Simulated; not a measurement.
What r²SCAN and CCSD(T) cost for C4H12AlNO

C4H12AlNO (SMILES C[NH][AlH][O]C(C)C) has 19 atoms, and is taken here as neutral and with spin multiplicity 1. A run at the CCSD(T)/def2-SVP level (162 basis functions) needed 59 s, on 4 threads of an Arm Neoverse V1. Every run below took under a minute.

Neighbour distances include: Al–O 1.70 Å, Al–N 1.77 Å, C–O 1.41 Å, C–N 1.45 Å. Single points, computed with an electronic-structure code. Each one ran with 4 threads of an Arm Neoverse V1.

Method   Basis                       Energy (hartree)  Correlation energy (hartree)  Wall time  Notes
MP2      def2-TZVPP (396 functions)  −531.12295        −1.23105                      13 s       11 frozen orbitals
CCSD(T)  def2-SVP (162 functions)    −530.57943        −1.10130                      59 s       11 frozen orbitals

No ratio is drawn from the two times, since the runs differ in settings.

Another geometry was used too. Neighbour distances include: Al–O 1.64 Å, Al–N 1.79 Å, C–O 1.40 Å, C–N 1.46 Å. Single point, run with an electronic-structure code. Settings: def2-SVP (162 functions); no search from other starts. r²SCAN-D4 took 2.4 s on 4 threads of an Arm Neoverse V1. Result: energy −531.63562 hartree.

The CCSD(T)/def2-SVP run was launched with:
    dft run input.yaml --threads 4 --pin off --max-ram 7830MiB --events-out events.jsonl --progress --plain --runs-dir runs

Each time is the wall time of a single run on a host shared with other jobs, which makes it rough. The program was a development build of December 2026, and later builds may differ in speed. Unless noted, its times include a search for a lower state from other starts. Results belong to these settings; their convergence is not shown here.
